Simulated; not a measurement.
# Timings for Ga12P10Br6: PBE and PBE0

Ga12P10Br6 has 28 atoms, and is taken here as neutral and with spin multiplicity 3, which need not be its ground state. A run at the PBE0-D4/def2-TZVP level (1234 basis functions) needed 39 s, on one NVIDIA H100 GPU and 11 threads of an AMD EPYC 7R13 (Zen 3). Every run below took under a minute.

Neighbour distances: Ga–Br 2.32 to 2.74 Å, Ga–Ga 2.79 to 3.03 Å, Ga–P 2.21 to 2.49 Å. Single points, computed with an electronic-structure code. Settings: def2-TZVP (1234 functions); unrestricted; no search from other starts; density fitting. Hardware for each run: one NVIDIA H100 GPU and 11 threads of an AMD EPYC 7R13 (Zen 3).
- PBE-D4 (started from an earlier run): 18 s; energy −41950.67040 hartree
- PBE0-D4: 39 s; energy −41951.91621 hartree

No cost ratio is given, since the runs differ in settings.

The PBE0-D4 run was launched with `dft run in.yaml --threads 11 --pin off --events-out ev --progress --plain --max-ram 174080MiB --backend cuda --devices 0, --max-vram 75GiB`.

Each time is the wall time of a single run on a host shared with other jobs, which makes it rough. The times of the program are those of a development build of December 2026. The results hold for the settings shown, and need not be converged.
